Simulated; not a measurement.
# How long does r²SCAN take for CH3NaO2?

CH3NaO2 has 7 atoms, and is taken here as neutral and with spin multiplicity 1. A run at the r²SCAN-D4/def2-SVP level (72 basis functions) took 1.8 s, on 1 thread of an Intel Xeon Platinum 8488C (Sapphire Rapids). Every run below took under ten seconds.

Neighbour distances include: Na–O 2.22 Å, Na–C 2.17 Å, C–O 1.46 Å, O–H 0.97 Å. Single points, run with an electronic-structure code. Each run used 1 thread of an Intel Xeon Platinum 8488C (Sapphire Rapids).

| Method | Basis | Energy (hartree) | Wall time | Notes |
| --- | --- | --- | --- | --- |
| r²SCAN-D4 | def2-SVP (72 functions) | −352.26354 | 1.8 s | no search from other starts |
| HF | STO-3G (27 functions) | −346.62647 | 0.14 s |  |

No cost ratio is given, since the runs differ in settings.

The r²SCAN-D4/def2-SVP run was launched with `dft run input.yaml --threads 1 --pin off --max-ram 2610MiB --events-out events.jsonl --progress --plain --runs-dir runs`.

Each time is the wall time of a single run on a host shared with other jobs, which makes it rough. The program was a development build of December 2026, and later builds may differ in speed. Unless noted, its times include a search for a lower state from other starts. Results belong to these settings; their convergence is not shown here.
